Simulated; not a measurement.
# Timings for CH4BFSi: r²SCAN0 and B2PLYP

CH4BFSi has 8 atoms, and is taken here with a charge of −1 and with spin multiplicity 2. A run at the B2PLYP/x2c-TZVPPall level (191 basis functions) took 46 s, on 2 threads of an Arm Neoverse V1.

Neighbour distances include: Si–F 1.60 Å, Si–C 2.01 Å, B–Si 1.89 Å, B–C 1.49 Å. Single point with forces, run with an electronic-structure code. Settings: x2c-TZVPPall (191 functions); unrestricted. B2PLYP (8 frozen orbitals) took 46 s on 2 threads of an Arm Neoverse V1. Result: energy −455.22775 hartree.

Another geometry was used too. Neighbour distances include: Si–F 1.62 Å, Si–C 1.98 Å, B–Si 2.02 Å, B–C 1.59 Å. The geometry need not be a minimum. Single point with forces, computed with an electronic-structure code. Settings: pcseg-2 (180 functions); unrestricted. r²SCAN0 took 6.5 s on 2 threads of an Arm Neoverse V1. Result: energy −454.60832 hartree.

The B2PLYP/x2c-TZVPPall run was launched with `dft run in.yaml --threads 2 --pin off --events-out ev --progress --plain --max-ram 4352MiB`.

Each time is the wall time of a single run on a shared host, where other jobs can slow it. The times of the program are those of a development build of December 2026. Unless noted, its times include a search for a lower state from other starts. Results belong to these settings; their convergence is not shown here.
